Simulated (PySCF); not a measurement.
# What B97-D and PBE0 cost for C5H10BN2

C5H10BN2 (SMILES Bc1cn(C)[n+](C)c1) has 18 atoms, and is taken here with a charge of +1 and with spin multiplicity 1. An NMR calculation at the PBE0/pcSseg-1 level (186 basis functions) finished in 17 s in PySCF, on 1 thread of an Intel Xeon 6975P-C (Granite Rapids). Every run below took under a minute.

Neighbour distances include: N–N 1.35 Å, C–N 1.33 to 1.43 Å, C–C 1.40 Å, B–C 1.55 Å. NMR calculations, run with PySCF 2.14.0 (with in-house routines). Settings: density fitting. Hardware for each run: 1 thread of an Intel Xeon 6975P-C (Granite Rapids).

| Method | Basis | Mean C shielding (ppm) | Mean H shielding (ppm) | HOMO–LUMO gap (eV) | Wall time |
| --- | --- | --- | --- | --- | --- |
| B97-D | 6-31G* (132 functions) | 100.7 | 26.94 | 5.13 | 18 s |
| PBE0 | pcSseg-1 (186 functions) | 83.7 | 25.92 | 7.05 | 17 s |

No ratio is drawn from the two times, since the runs differ in settings.

Each time is the wall time of a single run on a host shared with other jobs, which makes it rough. Results belong to these settings; their convergence is not shown here.
